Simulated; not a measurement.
What PBE and HSE06 cost for La16HO24

The system is a supercell of composition La16HO24 with a charge of −1 per cell. A run at the HSE06 level (41 atoms, 1×1×1 shifted k mesh) needed 93 s, on one NVIDIA H100 GPU and 2 threads of an AMD EPYC 7R13 (Zen 3), building on an earlier run. Every run below took under five minutes.

Cell: 41 atoms, edges of 7.881, 7.881 and 12.375 Å, angles of 90°, 90° and 120°, 16.23 Å³ per atom. Single points with forces, computed with an electronic-structure code. Settings: a 1×1×1 shifted k mesh; spin-polarised; total moment held. Each run used one NVIDIA H100 GPU and 2 threads of an AMD EPYC 7R13 (Zen 3).

Method  Basis        Gap (eV)  Largest force (eV/Å)  Net moment (μB)  Wall time  Notes
PBE     PAW, 550 eV  0.44      0.024                 2.00             15 s
r²SCAN  PAW, 500 eV  0.53      0.099                 2.00             26 s
HSE06   PAW, 420 eV  1.01      0.286                 2.00             93 s       started from an earlier run; also populations, field gradients and analysis of states

No ratio to PBE is drawn for r²SCAN or HSE06, since the runs differ in settings. At one k point in this cell, the results of HSE06 may be off.

Times are wall-clock times, each measured once on a shared host, where other jobs can slow it. Other jobs may have used the GPU too. The program was a development build of December 2026, and later builds may differ in speed. With spin, its times can include a search for a lower state. Gaps lie between the cell's highest filled and lowest empty level on the k mesh. The 1×1×1 mesh is coarse, and a denser one would cost more. Results belong to these settings; their convergence is not shown here.
